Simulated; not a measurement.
# Sn3Ge29 at 2 levels of theory: results, times and hardware

The system is a periodic cell of composition Sn3Ge29. A relaxation of the atoms and part of the cell at the r²SCAN level (32 atoms, 3×3×6 shifted k mesh) needed 38 min, on 8 threads of an Arm Neoverse N1.

Starting cell: 32 atoms, space group P1, edges of 11.350, 11.350 and 5.808 Å, angles of 90°, 23.38 Å³ per atom. Relaxation of the atoms and part of the cell, run with an electronic-structure code. Settings: plane waves to 500 eV with PAW; a 3×3×6 shifted k mesh; no spin polarisation. r²SCAN took 38 min on 8 threads of an Arm Neoverse N1. Result: relaxed volume 23.44 Å³/atom, gap 0.46 eV.

Starting cell: 32 atoms, space group P1, edges of 11.354, 11.354 and 5.810 Å, angles of 90°, 23.41 Å³ per atom. Relaxation of the atoms and part of the cell, computed with an electronic-structure code. Settings: plane waves to 420 eV with PAW; a 3×3×6 shifted k mesh; no spin polarisation. PBEsol took 19 min on 8 threads of an Arm Neoverse N1. Result: relaxed volume 23.45 Å³/atom, gap 0.13 eV.

The r²SCAN run was launched with `dft run input.yaml --threads 8 --pin off --max-ram 12288MiB --backend cpu --events-out ev --progress --plain --runs-dir out`.

Times are wall-clock times, each measured once on a shared host, where other jobs can slow it. The times of the program are those of a development build of December 2026. Gaps are read on the k mesh, which can miss the band edges. Results belong to these settings; their convergence is not shown here.
